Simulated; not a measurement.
# Timings for CH5Cl2In: PBE and B3LYP

CH5Cl2In has 9 atoms, and is taken here as neutral and with spin multiplicity 1. A geometry optimisation at the B3LYP/def2-SVP level (101 basis functions) took 60 s, on 2 threads of an Arm Neoverse V2. Every run below took under five minutes.

Neighbour distances at the start: In–Cl 2.37 Å, In–C 2.18 Å, C–H 1.10 Å, H–H 0.72 Å. No bond of normal length joins CH3Cl2In and H2, which come within 2.19 Å. Geometry optimisation, computed with an electronic-structure code. Settings: def2-SVP (101 functions); core potential. B3LYP took 60 s on 2 threads of an Arm Neoverse V2. Result: energy −1151.49695 hartree, dipole 3.72 D.

Neighbour distances at the start: In–Cl 2.37 Å, In–C 2.17 Å, C–H 1.11 Å, H–H 0.72 Å. No bond of normal length joins CH3Cl2In and H2, which come within 2.18 Å. Geometry optimisation, computed with an electronic-structure code. Settings: def2-SVP (101 functions); core potential. PBE-D4 took 52 s on 2 threads of an Arm Neoverse V1. Result: energy −1150.95982 hartree, dipole 3.71 D.

The B3LYP run was launched with `dft run input.yaml --threads 2 --pin off --max-ram 3072MiB --backend cpu --events-out ev --progress --plain --runs-dir out`.

Each time is the wall time of a single run on a host shared with other jobs, which makes it rough. The program was a development build of December 2026, and later builds may differ in speed. Unless noted, its times include a search for a lower state from other starts. The results hold for the settings shown, and need not be converged.
